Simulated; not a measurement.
# GeSi at 2 levels of theory: results, times and hardware

The system is a periodic cell of composition GeSi. A run at the r²SCAN level (64 atoms, 1×1×1 shifted k mesh) finished in 9.2 s, on one NVIDIA H100 GPU and 4 threads of an AMD EPYC 7R13 (Zen 3). Every run below took under a minute.

Cell: 64 atoms, space group P1, edges of 11.083 Å, angles of 90°, 21.27 Å³ per atom. Single point with forces, populations and analysis of states, computed with an electronic-structure code. Settings: plane waves to 500 eV with PAW; a 1×1×1 shifted k mesh; no spin polarisation; symmetry off. r²SCAN took 9.2 s on one NVIDIA H100 GPU and 4 threads of an AMD EPYC 7R13 (Zen 3). Result: gap 1.42 eV, largest force 0.036 eV/Å.

Starting cell: 64 atoms, space group P1, edges of 11.108 Å, angles of 90°, 21.42 Å³ per atom. Relaxation of the atoms and part of the cell, run with an electronic-structure code. Further output: populations. Settings: plane waves to 420 eV with PAW; a 1×1×1 shifted k mesh; no spin polarisation; symmetry off. PBEsol took 11 s on one NVIDIA H100 GPU and 4 threads of an AMD EPYC 7R13 (Zen 3). Result: relaxed volume 21.27 Å³/atom, gap 1.07 eV.

The r²SCAN run was launched with `dft run in.yaml --threads 4 --pin off --max-ram 42750MiB --runs-dir r --events-out ev --progress --plain --backend cuda --devices 0, --max-vram 37GiB`.

Times are wall-clock times, each measured once on a shared host, where other jobs can slow it. Other jobs may have used the GPU too. The program was a development build of December 2026, and later builds may differ in speed. Gaps are read on the k mesh, which can miss the band edges. Results belong to these settings; their convergence is not shown here.
